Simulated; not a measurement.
# The cost of calculations on CH2FSi

CH2FSi has 5 atoms, and is taken here with a charge of +1 and with spin multiplicity 1. A run at the CCSD(T)/def2-TZVPP level (132 basis functions) needed 8.0 s, on 2 threads of an Arm Neoverse V1. Every run below took under ten seconds.

Neighbour distances: Si–F 1.82 Å, Si–C 1.87 Å, C–F 1.56 Å, C–H 1.09 Å. Single points, computed with an electronic-structure code. Settings: def2-TZVPP (132 functions). Hardware for each run: 2 threads of an Arm Neoverse V1.

| Method | Energy (hartree) | Correlation energy (hartree) | HOMO–LUMO gap (eV) | Wall time | Notes |
| --- | --- | --- | --- | --- | --- |
| PBE-D4 | −428.04996 | – | – | 1.0 s |  |
| r²SCAN-D4 | −428.24253 | – | – | 2.3 s |  |
| B3LYP-D4 | −428.36693 | – | – | 1.3 s |  |
| PBE0-D4 | −428.07339 | – | 5.45 | 1.6 s |  |
| ωB97M-V | −428.28733 | – | – | 4.4 s |  |
| CCSD(T) | −427.65832 | −0.53382 | – | 8.0 s | 7 frozen orbitals |

On like hardware and at like settings, r²SCAN-D4 took about 2.3 times as long as PBE-D4, ωB97M-V about 4.4 times and CCSD(T) about 8.0 times.

The CCSD(T) run was launched with `dft run in.yaml --threads 2 --pin off --events-out ev --progress --plain --max-ram 4352MiB`.

Each time is the wall time of a single run on a shared host, where other jobs can slow it. The program was a development build of December 2026, and later builds may differ in speed. Unless noted, its times include a search for a lower state from other starts. Results belong to these settings; their convergence is not shown here.
